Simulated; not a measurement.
# Li2HgBr4: results and run times by method

The system is a crystal of composition Li2HgBr4. A relaxation of cell and atoms at the r²SCAN+rVV10 level (7 atoms, 6×6×6 k mesh) finished in 91 s, on 4 threads of an Arm Neoverse V1.

Starting cell: 7 atoms, space group I4/mmm, edges of 7.826 Å, angles of 138.7°, 138.7° and 59.9°, 29.57 Å³ per atom. Relaxation of cell and atoms, computed with an electronic-structure code. Further output: fields on a grid. Settings: plane waves to 500 eV with PAW; a 6×6×6 k mesh; no spin polarisation. r²SCAN+rVV10 took 91 s on 4 threads of an Arm Neoverse V1. Result: relaxed volume 29.81 Å³/atom, gap 1.50 eV.

Starting cell: 7 atoms, space group I4/mmm, edges of 9.000 Å, angles of 148.3°, 148.3° and 45.4°, 28.61 Å³ per atom. Relaxation of cell and atoms, computed with an electronic-structure code. Further output: fields on a grid. Settings: plane waves to 420 eV with PAW; a 6×6×6 k mesh; no spin polarisation. PBEsol took 52 s on 4 threads of an Arm Neoverse V1. Result: relaxed volume 29.57 Å³/atom, gap 1.10 eV.

The r²SCAN+rVV10 run was launched with `dft run input.yaml --threads 4 --pin off --max-ram 4608MiB --backend cpu --events-out ev --progress --plain --runs-dir out`.

Each time is the wall time of a single run on a host shared with other jobs, which makes it rough. The times of the program are those of a development build of December 2026. Gaps are read on the k mesh, which can miss the band edges. Results belong to these settings; their convergence is not shown here.
